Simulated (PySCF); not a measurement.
# Timings for C4H6N2: PBE and PBE0

C4H6N2 has 12 atoms, and is taken here with a charge of +1 and with spin multiplicity 2. A run at the PBE0-D3(BJ)/ma-def2-TZVP level (246 basis functions) finished in 50 s in PySCF, on 1 thread of an Arm Neoverse N1.

Neighbour distances: C–N 1.31 to 1.38 Å, C–C 1.38 to 1.49 Å, N–H 1.01 Å, C–H 1.09 to 1.10 Å. Single points, computed with PySCF 2.14.0 (with in-house routines). Settings: ma-def2-TZVP (246 functions); unrestricted; density fitting. Each one ran with 1 thread of an Arm Neoverse N1.
- PBE-D3(BJ): 2.1 min; energy −265.01044 hartree
- PBE0-D3(BJ): 50 s; energy −265.02746 hartree

No cost ratio is given, because of possibly different loads on the hosts.

Times are wall-clock times, each measured once on a shared host, where other jobs can slow it. The results hold for the settings shown, and need not be converged.
